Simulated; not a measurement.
[The picture that belongs here is missing.]

Figure 1: SrSc. Valence electron density and electron localisation function along straight lines between neighbouring atoms. Thin, pale parts lie inside the atomic spheres. The structure is drawn too.

Space group Pm-3m; computed pressure about 3 GPa in this cell; computed without spin polarisation.

Computed with an electronic-structure code, DFT PBE, scalar-relativistic, plane waves, PAW.

The density is the valence pseudo-density of a PAW calculation; it isn't the true density close to the nuclei.

```
Sr Sc
1.0
     4.02329    0.00000    0.00000
     0.00000    4.02329    0.00000
     0.00000    0.00000    4.02329
Sr Sc
1 1
Cartesian
  0.0000 0.0000 0.0000
  2.0116 2.0116 2.0116
```

What can be read from the curves?

Sr–Sc (3.48 Å): ρ is about 0.07 e/Å³ halfway; the ELF is about 0.10 at the midpoint: no localised pair shows between them.

Run time: the PBE single point behind this (2 atoms in its input) took 0.61 s on one thread (processor not recorded). The program was a development build.
